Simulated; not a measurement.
# How long does CCSD(T) take for C5H5NOSi?

C5H5NOSi (SMILES C#Cc1nc([SiH3])co1) has 13 atoms, and is taken here as neutral and with spin multiplicity 1. A run at the CCSD(T)/def2-SVP level (141 basis functions) needed 1.7 min, on 2 threads of an AMD EPYC (Zen 3).

Neighbour distances include: Si–C 1.88 Å, C–O 1.35 to 1.37 Å, C–N 1.30 to 1.39 Å, C–C 1.21 to 1.42 Å. Single points, run with an electronic-structure code. Hardware for each run: 2 threads of an AMD EPYC (Zen 3).

| Method | Basis | Energy (hartree) | Correlation energy (hartree) | Wall time | Notes |
| --- | --- | --- | --- | --- | --- |
| MP2 | def2-TZVPP (329 functions) | −611.84722 | −1.31497 | 38 s | 12 frozen orbitals |
| CCSD(T) | def2-SVP (141 functions) | −611.22497 | −1.16284 | 1.7 min | 12 frozen orbitals |

No ratio is drawn from the two times, since the runs differ in settings.

Another geometry was used too. Neighbour distances include: Si–C 1.87 Å, C–O 1.35 Å, C–N 1.30 to 1.37 Å, C–C 1.20 to 1.41 Å. Single point, computed with an electronic-structure code. Settings: def2-SVP (141 functions); no search from other starts. r²SCAN-D4 took 6.6 s on 2 threads of an AMD EPYC (Zen 3). Result: energy −612.37290 hartree, HOMO–LUMO gap 4.28 eV.

The CCSD(T)/def2-SVP run was launched with `dft run input.yaml --threads 2 --pin off --max-ram 5220MiB --events-out events.jsonl --progress --plain --runs-dir runs`.

Times are wall-clock times, each measured once on a host shared with other jobs, which makes it rough. The program was a development build of December 2026, and later builds may differ in speed. Unless noted, its times include a search for a lower state from other starts. The results hold for the settings shown, and need not be converged.
